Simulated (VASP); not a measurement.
How long does r²SCAN take for Cs2RbInF6?

The system is a crystal of composition Cs2RbInF6. A relaxation of cell and atoms at the r²SCAN level (10 atoms, 4×4×4 k mesh) took 31 min in VASP, with 1 MPI rank on an Intel Xeon.

Starting cell: 10 atoms, space group Fm-3m, edges of 6.815 Å, angles of 60°, 22.39 Å³ per atom. Relaxations of cell and atoms, run with VASP 6.6.1. Settings: plane waves to 600 eV with PAW (Cs_sv, F, In_d, Rb_sv); a 4×4×4 k mesh; no spin polarisation.

Method  Relaxed volume (Å³/atom)  Gap (eV)  Wall time  Hardware
PBEsol  20.95                     5.43      12 min     1 MPI rank, AMD EPYC (Zen 5)
r²SCAN  21.15                     6.33      31 min     1 MPI rank, Intel Xeon

No cost ratio is given, since the runs differ in hardware and settings. The cell relaxes to 21.15 Å³ per atom with r²SCAN, against 20.95 with PBEsol. The time of r²SCAN includes a first step with PBE, which took 1.7 min.

Each step of the r²SCAN run was launched with:
    mpirun -np 1 vasp_std > vasp.out

Times are wall-clock times, each measured once on a shared host, where other jobs can slow it. Gaps are read on the k mesh, which can miss the band edges. Results belong to these settings; their convergence is not shown here.
